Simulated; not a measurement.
# How long does HSE06 take for NiGe64?

The system is a supercell of composition NiGe64 with a charge of +2 per cell. A run at the HSE06 level (65 atoms, 1×1×1 shifted k mesh) took 88 s, on one NVIDIA H100 GPU and 4 threads of an AMD EPYC 7R13 (Zen 3).

Cell: 65 atoms, edges of 11.351 Å, angles of 90°, 22.50 Å³ per atom. Single point with forces, populations and analysis of states, run with an electronic-structure code. Settings: plane waves to 420 eV with PAW; a 1×1×1 shifted k mesh; no spin polarisation; symmetry off. HSE06 took 88 s on one NVIDIA H100 GPU and 4 threads of an AMD EPYC 7R13 (Zen 3). Result: largest force 0.143 eV/Å.

At one k point in this cell, the results of HSE06 may be off.

Starting cell: 65 atoms, edges of 11.351 Å, angles of 90°, 22.50 Å³ per atom. Its atoms' positions may differ from those above. Relaxation of the atoms, computed with an electronic-structure code. Further output: populations. Settings: plane waves to 420 eV with PAW; a 1×1×1 shifted k mesh; no spin polarisation; symmetry off. PBEsol took 25 s on one NVIDIA H100 GPU and 4 threads of an AMD EPYC 7R13 (Zen 3). Result: gap 0.17 eV.

The HSE06 run was launched with `dft run in.yaml --threads 4 --pin off --max-ram 42750MiB --runs-dir r --events-out ev --progress --plain --backend cuda --devices 0, --max-vram 37GiB`.

Times are wall-clock times, each measured once on a shared host, where other jobs can slow it. Other jobs may have used the GPU too. The program was a development build of December 2026, and later builds may differ in speed. Gaps lie between the cell's highest filled and lowest empty level on the k mesh. The results hold for the settings shown, and need not be converged.
